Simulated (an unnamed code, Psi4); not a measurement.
# SiH4Se2 at 13 levels of theory: results, times and hardware

SiH4Se2 (SMILES [SeH][SiH2][SeH]) has 7 atoms, and is taken here as neutral and with spin multiplicity 1. A run at the CCSD(T)/def2-TZVPP level (194 basis functions) finished in 56 s in the unnamed code, on 4 threads of an Arm Neoverse V2.

Neighbour distances: Si–Se 2.27 Å, Se–H 1.47 Å, Si–H 1.48 Å. Single points, run with the unnamed code. Each run used 4 threads of an Arm Neoverse V2.

| Method | Basis | Energy (hartree) | Correlation energy (hartree) | HOMO–LUMO gap (eV) | Dipole (D) | Wall time | Notes |
| --- | --- | --- | --- | --- | --- | --- | --- |
| BLYP-D4 | def2-TZVPP (194 functions) | −5095.14006 | – | 4.39 | – | 1.2 s |  |
| revPBE-D4 | def2-TZVPP (194 functions) | −5094.62526 | – | 4.49 | – | 1.2 s |  |
| B97M-V | def2-TZVPP (194 functions) | −5094.11572 | – | 5.01 | – | 6.0 s |  |
| r²SCAN-D4 | def2-TZVPP (194 functions) | −5095.01949 | – | 4.98 | 0.09 | 3.1 s | also forces |
| HSE06-D4 | def2-TZVPP (194 functions) | −5094.38056 | – | 5.65 | – | 2.3 s |  |
| PBE0-D4 | def2-TZVPP (194 functions) | −5094.38168 | – | 6.42 | – | 2.1 s |  |
| ωB97X-V | def2-TZVPP (194 functions) | −5094.57860 | – | 10.73 | – | 5.5 s |  |
| PBE-QIDH | def2-TZVPP (194 functions) | −5093.65742 | – | – | – | 3.3 s | 23 frozen orbitals |
| MP2 | def2-QZVPP (368 functions) | −5092.41302 | −1.29339 | – | – | 11 s | 23 frozen orbitals |
| RPA@PBE | def2-TZVPP (194 functions) | −5092.04742 | −1.08539 | – | – | 2.5 s | 23 frozen orbitals |
| CCSD(T) | def2-TZVPP (194 functions) | −5091.74902 | −0.73318 | – | – | 56 s | 23 frozen orbitals |

With matching settings and hardware, PBE-QIDH/def2-TZVPP took about 2.8 times as long as BLYP-D4/def2-TZVPP, RPA@PBE/def2-TZVPP about 2.1 times and CCSD(T)/def2-TZVPP about 46 times. No ratio to BLYP-D4/def2-TZVPP is drawn for r²SCAN-D4/def2-TZVPP or MP2/def2-QZVPP, since the runs differ in settings.

Neighbour distances: Si–Se 2.27 Å, Se–H 1.47 Å, Si–H 1.48 Å. Single points, run with Psi4 1.11. Settings: density fitting. Each run used 2 threads of an Intel Xeon Platinum 8259CL (Cascade Lake).

| Method | Basis | Energy (hartree) | Correlation energy (hartree) | HOMO–LUMO gap (eV) | Dipole (D) | Notes |
| --- | --- | --- | --- | --- | --- | --- |
| PBE-D4 | def2-TZVPP (194 functions) | −5094.19594 | – | 4.46 | 0.11 |  |
| r²SCAN-D4 | def2-TZVPP (194 functions) | −5095.01869 | – | 4.98 | 0.08 |  |
| B3LYP-D4 | def2-TZVPP (194 functions) | −5095.17271 | – | 5.95 | 0.03 |  |
| MP2 | def2-QZVPP (368 functions) | −5092.41254 | −1.29302 | – | – | 23 frozen orbitals; density fitting for correlation |
| CCSD(T) | def2-TZVPP (194 functions) | −5091.74960 | −0.73387 | – | – | 23 frozen orbitals; density fitting for correlation |

No ratio to PBE-D4/def2-TZVPP is drawn for the higher levels, since the runs differ in settings.

The CCSD(T)/def2-TZVPP (unnamed code) run was launched with `dft run in.yaml --threads 4 --pin off --events-out ev --progress --plain --max-ram 10444MiB`.

Times are wall-clock times, each measured once on a host shared with other jobs, which makes it rough. The unnamed code was a development build of December 2026, and later builds may differ in speed. Unless noted, its times include a search for a lower state from other starts. Results belong to these settings; their convergence is not shown here.
